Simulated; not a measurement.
# What PBE and PBE0 cost for Os2Si3

The system is a crystal of composition Os2Si3. A run at the PBE0 level (20 atoms, 4×4×2 k mesh) finished in 2.7 min, on 6 threads of an Intel Xeon Platinum 8488C (Sapphire Rapids).

Starting cell: 20 atoms, space group P-4c2, edges of 5.576, 5.576 and 8.846 Å, angles of 90°, 13.75 Å³ per atom. Relaxations of cell and atoms, computed with an electronic-structure code. Settings: no spin polarisation.

| Method | Basis | k mesh | Relaxed volume (Å³/atom) | Gap (eV) | Wall time | Hardware |
| --- | --- | --- | --- | --- | --- | --- |
| PBE | PAW, 420 eV | 4×4×2 | 14.28 | 0.71 | 65 s | 4 threads, Arm Neoverse N1 |
| r²SCAN | PAW (an earlier set), 500 eV | 6×6×4 | 14.03 | 0.84 | 2.6 min | 6 threads, Intel Xeon Platinum 8488C (Sapphire Rapids) |

No cost ratio is given, since the runs differ in hardware and settings.

Another cell: 20 atoms, space group P-4c2, edges of 5.621, 5.621 and 8.881 Å, angles of 90°, 14.03 Å³ per atom. Single point with forces, stress, DOS, Bader charges, populations and fields on a grid, run with an electronic-structure code. Settings: plane waves to 420 eV with PAW (an earlier set); a 4×4×2 k mesh; no spin polarisation. PBE0 took 2.7 min on 6 threads of an Intel Xeon Platinum 8488C (Sapphire Rapids). Result: gap 1.92 eV, pressure −3.2 GPa, largest force 0.154 eV/Å.

The PBE0 run was launched with `dft run input.yaml --threads 6 --pin off --max-ram 14336MiB --backend cpu --events-out ev --progress --plain --runs-dir out`.

Each time is the wall time of a single run on a host shared with other jobs, which makes it rough. The program was a development build of December 2026, and later builds may differ in speed. Gaps are read on the k mesh, which can miss the band edges. Results belong to these settings; their convergence is not shown here.
